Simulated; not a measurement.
How long does CCSD(T) take for C2H8AlClSi?

C2H8AlClSi (SMILES C[SiH](C)[AlH][Cl]) has 13 atoms, and is taken here as neutral and with spin multiplicity 1. A run at the CCSD(T)/def2-TZVPP level (300 basis functions) took 4.8 min, on 4 threads of an Arm Neoverse V1. Every run below took under five minutes.

Neighbour distances include: Al–Cl 2.11 Å, Al–Si 2.45 Å, Si–C 1.88 Å, Si–H 1.50 Å. Single points, computed with an electronic-structure code. Each run used 4 threads of an Arm Neoverse V1.

Method     Basis                       Energy (hartree)  Correlation energy (hartree)  HOMO–LUMO gap (eV)  Dipole (D)  Wall time  Notes
PBE-D4     def2-TZVPP (300 functions)  −1072.70467       –                             3.61                2.12        3.6 s      also forces
r²SCAN-D4  def2-TZVPP (300 functions)  −1073.16051       –                             4.07                2.14        7.0 s      also forces
PBE0-D4    def2-TZVPP (300 functions)  −1072.81327       –                             5.44                –           4.9 s
ωB97M-V    def2-TZVPP (300 functions)  −1073.17397       –                             9.07                2.10        18 s       also forces
ωB97X-V    def2-TZVPP (300 functions)  −1073.11864       –                             9.58                –           12 s
B2PLYP     def2-TZVPP (300 functions)  −1072.84337       –                             –                   –           8.5 s      17 frozen orbitals
MP2        def2-QZVPP (564 functions)  −1071.72828       −0.80250                      –                   –           36 s       17 frozen orbitals
CCSD(T)    def2-TZVPP (300 functions)  −1071.74087       −0.84741                      –                   –           4.8 min    17 frozen orbitals

With matching settings and hardware, r²SCAN-D4/def2-TZVPP took about 1.9 times as long as PBE-D4/def2-TZVPP, and ωB97M-V/def2-TZVPP about 4.9 times. No ratio to PBE-D4/def2-TZVPP is drawn for the other higher levels, since the runs differ in settings.

The CCSD(T)/def2-TZVPP run was launched with:
    dft run in.yaml --threads 4 --pin off --events-out ev --progress --plain --max-ram 10444MiB

Each time is the wall time of a single run on a shared host, where other jobs can slow it. The program was a development build of December 2026, and later builds may differ in speed. Unless noted, its times include a search for a lower state from other starts. The results hold for the settings shown, and need not be converged.
